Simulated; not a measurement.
# The cost of calculations on CH6GaOSb

CH6GaOSb (SMILES [CH3][Sb]([OH])[GaH2]) has 10 atoms, and is taken here as neutral and with spin multiplicity 1. A run at the CCSD(T)/def2-TZVPP level (244 basis functions) took 4.4 min, on 4 threads of an Arm Neoverse V2. Every run below took under five minutes.

Neighbour distances include: Ga–Sb 2.64 Å, Sb–O 1.98 Å, C–Sb 2.18 Å, Ga–H 1.58 Å. Single points, computed with an electronic-structure code. Settings: core potential. Each one ran with 4 threads of an Arm Neoverse V2.

| Method | Basis | Energy (hartree) | Correlation energy (hartree) | HOMO–LUMO gap (eV) | Dipole (D) | Wall time | Notes |
| --- | --- | --- | --- | --- | --- | --- | --- |
| BLYP-D4 | def2-TZVPP (244 functions) | −2282.10295 | – | 2.63 | – | 2.0 s |  |
| revPBE-D4 | def2-TZVPP (244 functions) | −2281.99653 | – | 2.75 | – | 2.0 s |  |
| B97M-V | def2-TZVPP (244 functions) | −2281.71230 | – | 2.91 | – | 9.0 s |  |
| r²SCAN-D4 | def2-TZVPP (244 functions) | −2282.12560 | – | 3.10 | 1.76 | 4.9 s | also forces |
| HSE06-D4 | def2-TZVPP (244 functions) | −2281.72112 | – | 3.63 | – | 3.5 s |  |
| PBE0-D4 | def2-TZVPP (244 functions) | −2281.73005 | – | 4.38 | – | 3.2 s |  |
| r²SCANh-D4 | def2-TZVPP (244 functions) | −2282.09498 | – | 3.72 | – | 5.5 s |  |
| PBE-QIDH | def2-TZVPP (244 functions) | −2281.16910 | – | – | – | 6.5 s | 15 frozen orbitals |
| MP2 | def2-QZVPP (465 functions) | −2280.35756 | −1.52602 | – | – | 26 s | 15 frozen orbitals |
| RPA@PBE | def2-TZVPP (244 functions) | −2280.24892 | −1.53951 | – | – | 6.5 s | 15 frozen orbitals |
| CCSD(T) | def2-TZVPP (244 functions) | −2279.83855 | −1.05594 | – | – | 4.4 min | 15 frozen orbitals |

On like hardware and at like settings, PBE-QIDH/def2-TZVPP took about 3.3 times as long as BLYP-D4/def2-TZVPP, RPA@PBE/def2-TZVPP about 3.3 times and CCSD(T)/def2-TZVPP about 130 times. No ratio to BLYP-D4/def2-TZVPP is drawn for r²SCAN-D4/def2-TZVPP or MP2/def2-QZVPP, since the runs differ in settings.

The CCSD(T)/def2-TZVPP run was launched with `dft run in.yaml --threads 4 --pin off --events-out ev --progress --plain --max-ram 10444MiB`.

Each time is the wall time of a single run on a host shared with other jobs, which makes it rough. The program was a development build of December 2026, and later builds may differ in speed. Unless noted, its times include a search for a lower state from other starts. The results hold for the settings shown, and need not be converged.
